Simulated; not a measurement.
# Be2Se: results and run times by method

Be2Se has 3 atoms, and is taken here as neutral and with spin multiplicity 5, which need not be its ground state. A run at the CCSD(T)/def2-TZVPP level (86 basis functions) took 2.7 s, on 4 threads of an Intel Xeon Platinum 8259CL (Cascade Lake), building on an earlier run. Every run below took under ten seconds.

Neighbour distances: Be–Se 2.23 Å. Single points, computed with an electronic-structure code. Settings: unrestricted; started from an earlier run. Each run used 4 threads of an Intel Xeon Platinum 8259CL (Cascade Lake).

| Method | Basis | Energy (hartree) | Correlation energy (hartree) | Wall time | Notes |
| --- | --- | --- | --- | --- | --- |
| LDA | def2-TZVP (86 functions) | −2427.03428 | – | 0.40 s | no search from other starts |
| PBE-D4 | def2-TZVP (86 functions) | −2430.46229 | – | 0.70 s | no search from other starts |
| r²SCAN-D4 | def2-TZVP (86 functions) | −2430.86140 | – | 1.4 s | no search from other starts |
| HF | def2-TZVP (86 functions) | −2429.02139 | – | 0.50 s | no search from other starts |
| CAM-B3LYP-D4 | def2-TZVP (86 functions) | −2430.96855 | – | 1.4 s | no search from other starts |
| PBE0-D4 | def2-TZVP (86 functions) | −2430.55295 | – | 1.4 s |  |
| B2PLYP | def2-TZVP (86 functions) | −2430.47470 | – | 1.4 s | 9 frozen orbitals; no search from other starts |
| MP2 | def2-TZVP (86 functions) | −2429.34975 | −0.32836 | 0.55 s | 9 frozen orbitals; no search from other starts |
| RPA@PBE | def2-TZVP (86 functions) | −2429.58429 | −0.59014 | 0.90 s | 9 frozen orbitals; no search from other starts |
| CCSD(T) | def2-TZVPP (86 functions) | −2429.38467 | −0.36328 | 2.7 s | 9 frozen orbitals; no search from other starts |

No ratio to PBE-D4/def2-TZVP is drawn for the higher levels, because of different settings or a start from an earlier run.

The CCSD(T)/def2-TZVPP run was launched with `dft run in.yaml --threads 4 --pin off --events-out ev --progress --plain --max-ram 3916MiB`.

Times are wall-clock times, each measured once on a host shared with other jobs, which makes it rough. The times of the program are those of a development build of December 2026. Unless noted, its times include a search for a lower state from other starts. Results belong to these settings; their convergence is not shown here.
